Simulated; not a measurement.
# The cost of calculations on CH3FOZn

CH3FOZn (SMILES O[CH](F)[ZnH]) has 7 atoms, and is taken here as neutral and with spin multiplicity 1. A run at the CCSD(T)/def2-TZVPP level (199 basis functions) took 37 s, on 4 threads of an Intel Xeon Platinum 8581C (Emerald Rapids). Every run below took under a minute.

Neighbour distances include: Zn–C 1.99 Å, C–F 1.41 Å, C–O 1.39 Å, Zn–H 1.54 Å. Single points, run with an electronic-structure code. Each run used 4 threads of an Intel Xeon Platinum 8581C (Emerald Rapids).

| Method | Basis | Energy (hartree) | Correlation energy (hartree) | HOMO–LUMO gap (eV) | Dipole (D) | Wall time | Notes |
| --- | --- | --- | --- | --- | --- | --- | --- |
| LDA | def2-TZVPP (199 functions) | −1990.00170 | – | 4.01 | – | 0.75 s |  |
| BLYP-D4 | def2-TZVPP (199 functions) | −1994.49032 | – | 4.00 | – | 1.1 s |  |
| B97M-V | def2-TZVPP (199 functions) | −1994.01192 | – | 4.43 | – | 3.5 s |  |
| r²SCAN-D4 | def2-TZVPP (199 functions) | −1994.31418 | – | 4.65 | 1.57 | 2.1 s | also forces |
| HSE06-D4 | def2-TZVPP (199 functions) | −1993.94796 | – | 5.32 | – | 1.7 s |  |
| PBE0-D4 | def2-TZVPP (199 functions) | −1993.95940 | – | 6.07 | – | 1.5 s |  |
| r²SCAN0-D4 | def2-TZVPP (199 functions) | −1994.24272 | – | 6.47 | – | 2.2 s |  |
| PBE-QIDH | def2-TZVPP (199 functions) | −1993.67808 | – | – | – | 2.7 s | 12 frozen orbitals |
| MP2 | def2-QZVPP (361 functions) | −1993.07743 | −1.26526 | – | – | 8.0 s | 12 frozen orbitals |
| RPA@PBE | def2-TZVPP (199 functions) | −1993.35312 | −1.67017 | – | – | 2.5 s | 12 frozen orbitals |
| CCSD(T) | def2-TZVPP (199 functions) | −1992.93988 | −1.17862 | – | – | 37 s | 12 frozen orbitals |

At the same numerical settings on the same kind of machine, PBE-QIDH/def2-TZVPP took about 2.6 times as long as BLYP-D4/def2-TZVPP, RPA@PBE/def2-TZVPP about 2.3 times and CCSD(T)/def2-TZVPP about 35 times. No ratio to BLYP-D4/def2-TZVPP is drawn for r²SCAN-D4/def2-TZVPP or MP2/def2-QZVPP, since the runs differ in settings.

The CCSD(T)/def2-TZVPP run was launched with `dft run in.yaml --threads 4 --pin off --events-out ev --progress --plain --max-ram 10444MiB`.

Each time is the wall time of a single run on a host shared with other jobs, which makes it rough. The program was a development build of December 2026, and later builds may differ in speed. Unless noted, its times include a search for a lower state from other starts. Results belong to these settings; their convergence is not shown here.
